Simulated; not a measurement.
# Ta6SnO20 at 3 levels of theory: results, times and hardware

The system is a supercell of composition Ta6SnO20 with a charge of −4 per cell. A run at the HSE06 level (27 atoms, 1×1×1 shifted k mesh) finished in 73 s, on 8 threads of an Intel Xeon at 2.5 GHz (Skylake/Cascade Lake).

Cell: 27 atoms, edges of 12.499, 6.728 and 13.267 Å, angles of 68.6°, 30.1° and 81.3°, 18.06 Å³ per atom. Single points with forces, run with an electronic-structure code. Settings: no spin polarisation. Each run used 8 threads of an Intel Xeon at 2.5 GHz (Skylake/Cascade Lake).

| Method | Basis | k mesh | Gap (eV) | Largest force (eV/Å) | Wall time |
| --- | --- | --- | --- | --- | --- |
| PBEsol | PAW (an earlier set), 420 eV | 2×2×2 shifted | 2.17 | 0.072 | 13 s |
| r²SCAN | PAW (an earlier set), 500 eV | 1×1×1 shifted | 2.61 | 0.365 | 12 s |
| HSE06 | PAW (an earlier set), 420 eV | 1×1×1 shifted | 3.80 | 0.718 | 73 s |

No ratio to PBEsol is drawn for r²SCAN or HSE06, since the runs differ in settings.

The HSE06 run was launched with `dft run input.yaml --threads 8 --pin off --max-ram 19783MiB --backend cpu --events-out ev --progress --plain --runs-dir out`.

Each time is the wall time of a single run on a host shared with other jobs, which makes it rough. The program was a development build of December 2026, and later builds may differ in speed. Gaps lie between the cell's highest filled and lowest empty level on the k mesh. The 1×1×1 mesh is coarse, and a denser one would cost more. The results hold for the settings shown, and need not be converged.
